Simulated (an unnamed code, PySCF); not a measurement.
# What BLYP and B3LYP cost for C4H11O

C4H11O (SMILES CCCC[OH2+]) has 16 atoms, and is taken here with a charge of +1 and with spin multiplicity 1. A run at the B3LYP-D3(BJ)/def2-TZVP level (221 basis functions) needed 18 s in PySCF, on 1 thread of an Arm Neoverse N1.

Neighbour distances: C–O 1.52 Å, C–C 1.50 to 1.54 Å, O–H 0.98 Å, C–H 1.10 Å. Single points, computed with PySCF 2.14.0 (with in-house routines). Settings: def2-TZVP (221 functions); density fitting. Hardware for each run: 1 thread of an Arm Neoverse N1.

| Method | Energy (hartree) | HOMO–LUMO gap (eV) | Wall time |
| --- | --- | --- | --- |
| BLYP-D3(BJ) | −233.97110 | 5.15 | 34 s |
| BP86-D3(BJ) | −234.07637 | 5.44 | 34 s |
| HF | −232.55574 | 14.37 | 5.2 s |
| B3LYP-D3(BJ) | −234.09260 | 7.10 | 18 s |
| CAM-B3LYP-D3(BJ) | −233.95121 | 10.00 | 20 s |
| PBE0-D3(BJ) | −233.79632 | 7.70 | 18 s |

At the same numerical settings on the same kind of machine, PBE0-D3(BJ) took about 0.52 times as long as BLYP-D3(BJ). A ratio under one can come from fewer iterations or a quieter host.

Another geometry was used too. Neighbour distances: C–O 1.49 Å, C–C 1.51 to 1.54 Å, O–H 0.98 Å, C–H 1.09 Å. Single point, run with the unnamed code. Settings: def2-SVP (125 functions); no search from other starts. r²SCAN-D4 result: energy −233.65913 hartree.

The r²SCAN-D4/def2-SVP run was launched with `dft run input.yaml --threads 2 --pin off --max-ram 4350MiB --events-out events.jsonl --progress --plain --runs-dir runs`.

Times are wall-clock times, each measured once on a host shared with other jobs, which makes it rough. The results hold for the settings shown, and need not be converged.
